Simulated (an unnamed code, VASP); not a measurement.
# TiMo17S35 at 3 levels of theory: results, times and hardware

The system is a supercell of composition TiMo17S35. A run at the PBE0 level (53 atoms, 1×1×1 k mesh) took 9.6 min in VASP, on one NVIDIA H100 GPU and 4 MPI ranks on an AMD EPYC 7R13 (Zen 3).

Cell: 53 atoms, edges of 9.367, 9.367 and 12.083 Å, angles of 90°, 90° and 120°, 17.32 Å³ per atom. Single points with forces and stress, computed with VASP 6.6.1. Settings: plane waves to 400 eV with PAW (Mo_sv, S, Ti_sv); a 1×1×1 k mesh; no spin polarisation.

| Method | Gap (eV) | Pressure (GPa) | Largest force (eV/Å) | Wall time | Hardware | Notes |
| --- | --- | --- | --- | --- | --- | --- |
| PBE | – | 6.7 | 0.015 | 6.3 min | 1 MPI rank, AMD EPYC (Zen 5) |  |
| PBE0 | 1.39 | 1.3 | 0.627 | 9.6 min | 1 × NVIDIA H100 + 4 MPI ranks, AMD EPYC 7R13 (Zen 3) | PRECFOCK = Fast |

No ratio is drawn from the two times, since the runs differ in hardware and settings. The time of PBE0 includes a first step with PBE, which took 2.5 min. A busy host probably lengthened the run of PBE0.

Cell: 53 atoms, edges of 9.367, 9.367 and 12.083 Å, angles of 90°, 90° and 120°, 17.32 Å³ per atom. Its atoms' positions may differ from those above. Single points with forces, run with the unnamed code. Settings: a 1×1×1 shifted k mesh; no spin polarisation. Each one ran with one NVIDIA H100 GPU and 2 threads of an AMD EPYC 7R13 (Zen 3).

| Method | Basis | Gap (eV) | Largest force (eV/Å) |
| --- | --- | --- | --- |
| PBE | PAW (an earlier set), 550 eV | 0.28 | 0.026 |
| r²SCAN | PAW (an earlier set), 500 eV | 0.34 | 0.242 |

Each step of the PBE0 run was launched with `mpirun -np 4 vasp_gam > vasp.out`.

Each time is the wall time of a single run on a host shared with other jobs, which makes it rough. Other jobs may have used the GPU too. The unnamed code was a development build of December 2026. Gaps lie between the cell's highest filled and lowest empty level on the k mesh. The 1×1×1 mesh is coarse, and a denser one would cost more. Results belong to these settings; their convergence is not shown here.
